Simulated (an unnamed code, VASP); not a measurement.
# Ga15AlN15 at 5 levels of theory: results, times and hardware

The system is a supercell of composition Ga15AlN15 with a charge of +3 per cell. A run at the HSE06 level (31 atoms, 1×1×1 shifted k mesh) needed 15 s in the unnamed code, on 8 threads of an Intel Xeon 6975P-C (Granite Rapids).

Cell: 31 atoms, edges of 6.437, 6.437 and 10.487 Å, angles of 90°, 90° and 120°, 12.14 Å³ per atom. Single points with forces, run with the unnamed code. Settings: no spin polarisation. Each run used 8 threads of an Intel Xeon 6975P-C (Granite Rapids).

| Method | Basis | k mesh | Gap (eV) | Largest force (eV/Å) | Wall time |
| --- | --- | --- | --- | --- | --- |
| LDA | PAW (an earlier set), 420 eV | 1×1×1 shifted | 1.49 | 0.358 | 1.3 s |
| PBE | PAW (an earlier set), 420 eV | 2×2×2 shifted | 0.54 | 0.256 | 3.4 s |
| r²SCAN | PAW (an earlier set), 500 eV | 1×1×1 shifted | 1.75 | 0.209 | 2.4 s |
| HSE06 | PAW (an earlier set), 420 eV | 1×1×1 shifted | 2.58 | 0.333 | 15 s |

On like hardware and at like settings, HSE06 took about 11 times as long as LDA. No ratio to LDA is drawn for r²SCAN, since the runs differ in settings. The gap is 1.09 eV wider with HSE06 than with LDA. At one k point in this cell, the results of HSE06 may be off.

Cell: 31 atoms, edges of 6.437, 6.437 and 10.487 Å, angles of 90°, 90° and 120°, 12.14 Å³ per atom. Its atoms' positions may differ from those above. Single points with forces and stress, run with VASP 6.6.1. Settings: a 1×1×1 k mesh; no spin polarisation.

| Method | Basis | Largest force (eV/Å) | Hardware | Notes |
| --- | --- | --- | --- | --- |
| PBE | PAW (Al, Ga_d, N), 520 eV | 0.019 | 1 MPI rank, AMD EPYC (Zen 5) | also fields on a grid |
| r²SCANh | PAW (Al, Ga_d, N), 580 eV | 0.365 | 1 × NVIDIA H100 + 1 MPI rank, AMD EPYC 7R13 (Zen 3) | PRECFOCK = Fast |

r²SCANh includes a first step with PBE.

The HSE06 run was launched with `dft run input.yaml --threads 8 --pin off --max-ram 18841MiB --backend cpu --events-out ev --progress --plain --runs-dir out`.

Times are wall-clock times, each measured once on a shared host, where other jobs can slow it. The unnamed code was a development build of December 2026, and later builds may differ in speed. Gaps lie between the cell's highest filled and lowest empty level on the k mesh. The 1×1×1 mesh is coarse, and a denser one would cost more. The results hold for the settings shown, and need not be converged.
